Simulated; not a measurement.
GaAl3P4 at 2 levels of theory: results, times and hardware

The system is a periodic cell of composition GaAl3P4. A run at the HSE06 level (64 atoms, 1×1×1 shifted k mesh) took 4.4 min, on 7 threads of an Arm Neoverse V2. Every run below took under five minutes.

Cell: 64 atoms, space group Cm, edges of 10.928 Å, angles of 90°, 20.39 Å³ per atom. Single point with forces, populations and analysis of states, run with an electronic-structure code. Settings: plane waves to 420 eV with PAW; a 1×1×1 shifted k mesh; no spin polarisation; symmetry off. HSE06 took 4.4 min on 7 threads of an Arm Neoverse V2. Result: gap 2.85 eV, largest force 0.086 eV/Å.

Starting cell: 64 atoms, space group P1, edges of 10.924 Å, angles of 90°, 20.37 Å³ per atom. Relaxation of the atoms and part of the cell, run with an electronic-structure code. Further output: populations. Settings: plane waves to 420 eV with PAW; a 1×1×1 shifted k mesh; no spin polarisation; symmetry off. PBEsol took 58 s on 7 threads of an Arm Neoverse V2. Result: relaxed volume 20.39 Å³/atom, gap 1.97 eV.

The HSE06 run was launched with:
    dft run in.yaml --threads 7 --pin off --max-ram 13300MiB --runs-dir r --events-out ev --progress --plain

Times are wall-clock times, each measured once on a host shared with other jobs, which makes it rough. The times of the program are those of a development build of December 2026. Gaps are read on the k mesh, which can miss the band edges. Results belong to these settings; their convergence is not shown here.
